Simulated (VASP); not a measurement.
# The cost of calculations on LaScO2

The system is a crystal of composition LaScO2. A run at the r²SCAN level (4 atoms, 7×7×7 k mesh) took 4.4 min in VASP, with 1 MPI rank on an Intel Xeon Platinum 8375C (Ice Lake). Every run below took under five minutes.

Cell: 4 atoms, space group R-3m, edges of 3.338, 3.338 and 6.034 Å, angles of 106.1°, 90° and 120°, 13.79 Å³ per atom. Single points with forces and stress, run with VASP 6.6.1. Settings: plane waves to 520 eV with PAW (La, O, Sc_sv); a 7×7×7 k mesh; no spin polarisation. Each one ran with 1 MPI rank on an Intel Xeon Platinum 8375C (Ice Lake).

| Method | Gap (eV) | Pressure (GPa) | Largest force (eV/Å) | Wall time |
| --- | --- | --- | --- | --- |
| LDA | none | −8.4 | 1.317 | 70 s |
| r²SCAN | none | 0.0 | 1.707 | 4.4 min |

No cost ratio is given, since the runs differ in settings. The forces show that the atoms are well away from equilibrium. The time of r²SCAN includes a first step with PBE, which took 62 s.

Each step of the r²SCAN run was launched with `mpirun -np 1 vasp_std > vasp.out`.

Times are wall-clock times, each measured once on a shared host, where other jobs can slow it. Results belong to these settings; their convergence is not shown here.
